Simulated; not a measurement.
# C2H3AlN at 2 levels of theory: results, times and hardware

C2H3AlN (SMILES N#C[CH][AlH2]) has 7 atoms, and is taken here as neutral and with spin multiplicity 2. A run at the r²SCAN-D4/def2-SVP level (75 basis functions) needed 3.3 s, on 1 thread of an Arm Neoverse V2. Every run below took under ten seconds.

Neighbour distances include: Al–C 1.98 Å, C–N 1.16 Å, C–C 1.37 Å, Al–H 1.55 Å. Single points, computed with an electronic-structure code. Settings: unrestricted. Each run used 1 thread of an Arm Neoverse V2.
- r²SCAN-D4 (def2-SVP, 75 functions; no search from other starts): 3.3 s; energy −374.83128 hartree
- HF (STO-3G, 27 functions): 0.16 s; energy −369.25763 hartree

No cost ratio is given, since the runs differ in settings. ⟨S²⟩ of the unrestricted determinant reaches 1.02, against 0.75 for a pure spin state.

The r²SCAN-D4/def2-SVP run was launched with `dft run input.yaml --threads 1 --pin off --max-ram 2610MiB --events-out events.jsonl --progress --plain --runs-dir runs`.

Times are wall-clock times, each measured once on a host shared with other jobs, which makes it rough. The times of the program are those of a development build of December 2026. Unless noted, its times include a search for a lower state from other starts. Results belong to these settings; their convergence is not shown here.
